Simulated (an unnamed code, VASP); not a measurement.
# Mn2C2O6 at 2 levels of theory: results, times and hardware

The system is a slab of composition Mn2C2O6. A run at the r²SCAN level (10 atoms, 3×3×1 k mesh) finished in 80 min in VASP, with 1 MPI rank on an Intel Xeon Platinum 8481C (Sapphire Rapids).

Cell: 10 atoms, edges of 5.973, 8.331 and 9.759 Å, angles of 90°, 90° and 102.9°. Single point with forces, stress, populations and fields on a grid, run with VASP 6.6.1. Settings: plane waves to 580 eV with PAW (C, Mn_pv, O); a 3×3×1 k mesh; spin-polarised. r²SCAN took 80 min with 1 MPI rank on an Intel Xeon Platinum 8481C (Sapphire Rapids). Result: gap 0.07 eV, largest force 7.075 eV/Å.

The forces show that the atoms are well away from equilibrium. The time of r²SCAN includes a first step with PBE, which took 19 min.

Another structure of this composition: 10 atoms, edges of 4.926, 4.845 and 16.348 Å, angles of 90°, 90° and 120.6°. Single point with forces, stress, DOS, populations and fields on a grid, run with the unnamed code. Settings: plane waves to 420 eV with PAW; a 4×4×1 shifted k mesh; spin-polarised; started from an earlier run; PBE+U (U = 3.78 eV on Mn) on 2 threads of an Arm Neoverse V1. Result: no gap, largest force 10.984 eV/Å, net moment 10.00 μB.

The forces show that the atoms are well away from equilibrium.

Each step of the r²SCAN run was launched with `mpirun -np 1 vasp_std > vasp.out`.

Times are wall-clock times, each measured once on a host shared with other jobs, which makes it rough. Gaps lie between the cell's highest filled and lowest empty level on the k mesh. Results belong to these settings; their convergence is not shown here.
